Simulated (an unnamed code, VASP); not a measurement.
Al31N32: results and run times by method

The system is a supercell of composition Al31N32 with a charge of −1 per cell. A relaxation of the atoms at the HSE06 level (63 atoms, 1×1×1 shifted k mesh) took 17 s in the unnamed code, on one NVIDIA GB200 GPU and 8 threads of an Arm Neoverse V2.

Starting cell: 63 atoms, edges of 8.755 Å, angles of 90°, 10.65 Å³ per atom. Relaxation of the atoms, run with the unnamed code. Further output: populations and analysis of states. Settings: plane waves to 420 eV with PAW; a 1×1×1 shifted k mesh; spin-polarised; symmetry off. HSE06 took 17 s on one NVIDIA GB200 GPU and 8 threads of an Arm Neoverse V2. Result: gap 1.06 eV, net moment 2.00 μB.

Cell: 63 atoms, edges of 8.755 Å, angles of 90°, 10.65 Å³ per atom. Its atoms' positions may differ from those above. Single point with forces and stress, run with VASP 6.6.1. Settings: plane waves to 520 eV with PAW (Al, N); a 1×1×1 shifted k mesh; no spin polarisation; symmetry off; PBEsol with 1 MPI rank on an Intel Xeon Platinum 8488C (Sapphire Rapids). Result: no gap, largest force 0.240 eV/Å.

The HSE06 run was launched with:
    dft run in.yaml --threads 8 --pin off --max-ram 118750MiB --runs-dir r --events-out ev --progress --plain --backend cuda --devices 0, --max-vram 170GiB

Times are wall-clock times, each measured once on a host shared with other jobs, which makes it rough. Other jobs may have used the GPU too. The unnamed code was a development build of December 2026, and later builds may differ in speed. With spin, its times can include a search for a lower state. Gaps lie between the cell's highest filled and lowest empty level on the k mesh. The 1×1×1 mesh is coarse, and a denser one would cost more. Results belong to these settings; their convergence is not shown here.
